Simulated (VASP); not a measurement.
# CaCuO3 at 3 levels of theory: results, times and hardware

The system is a crystal of composition CaCuO3. A run at the SCAN-D4 level (5 atoms, 7×7×7 k mesh) took 3.4 min in VASP, with 1 MPI rank on an AMD EPYC 9R14 (Zen 4). Every run below took under five minutes.

Cell: 5 atoms, space group Pm-3m, edges of 3.804 Å, angles of 90°, 11.01 Å³ per atom. Single points, run with VASP 6.6.1. Settings: a 7×7×7 k mesh; no spin polarisation.

| Method | Basis | Gap (eV) | Pressure (GPa) | Wall time | Hardware | Notes |
| --- | --- | --- | --- | --- | --- | --- |
| PBE | PAW (Ca_sv, Cu_pv, O), 520 eV | none | 0.3 | 30 s | 1 MPI rank, AMD EPYC 9R14 (Zen 4) |  |
| PBEsol | PAW (Ca_sv_GW, Cu_GW, O_GW), 550 eV | none | −6.7 | 26 s | 1 MPI rank, Intel Xeon Platinum 8559C (Emerald Rapids) |  |
| SCAN-D4 | PAW (Ca_pv, Cu, O), 500 eV | none | −7.9 | 3.4 min | 1 MPI rank, AMD EPYC 9R14 (Zen 4) | also bands on a path |

No ratio to PBE is drawn for SCAN-D4, since the runs differ in settings.

The SCAN-D4 run was launched with `mpirun -np 1 vasp_std > vasp.out`.

Each time is the wall time of a single run on a host shared with other jobs, which makes it rough. Results belong to these settings; their convergence is not shown here.
